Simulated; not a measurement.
# In3BAs4 at 3 levels of theory: results, times and hardware

The system is a crystal of composition In3BAs4. A run at the HSE06 level (8 atoms, 4×2×2 k mesh) took 4.5 min, on 4 threads of an Arm Neoverse V1. Every run below took under five minutes.

Cell: 8 atoms, space group Amm2, edges of 4.097, 7.137 and 7.137 Å, angles of 70.1°, 90° and 90°, 24.52 Å³ per atom. Single points with forces, stress and bands on a path, computed with an electronic-structure code. Settings: no spin polarisation. Each run used 4 threads of an Arm Neoverse V1.

| Method | Basis | k mesh | Gap (eV) | Pressure (GPa) | Largest force (eV/Å) | Wall time | Notes |
| --- | --- | --- | --- | --- | --- | --- | --- |
| PBE | PAW, 420 eV | 6×4×4 | none | 2.0 | 0.201 | 35 s | also fields on a grid |
| r²SCAN | PAW, 500 eV | 6×4×4 | 0.19 | 0.0 | 0.002 | 29 s | also fields on a grid |
| HSE06 | PAW, 420 eV | 4×2×2 | 0.08 | −0.1 | 0.112 | 4.5 min |  |

No ratio to PBE is drawn for r²SCAN or HSE06, since the runs differ in settings.

Starting cell: 8 atoms, space group Amm2, edges of 4.145, 7.203 and 7.203 Å, angles of 70.1°, 90° and 90°, 25.28 Å³ per atom. Relaxation of cell and atoms, run with an electronic-structure code. Settings: plane waves to 500 eV with PAW; a 6×4×4 k mesh; no spin polarisation. r²SCAN took 1.8 min on 4 threads of an Arm Neoverse V1. Result: relaxed volume 24.52 Å³/atom, gap 0.19 eV.

The HSE06 run was launched with `dft run input.yaml --threads 4 --pin off --max-ram 6451MiB --backend cpu --events-out ev --progress --plain --runs-dir out`.

Each time is the wall time of a single run on a host shared with other jobs, which makes it rough. The program was a development build of December 2026, and later builds may differ in speed. Gaps are read on the k mesh, which can miss the band edges. The results hold for the settings shown, and need not be converged.
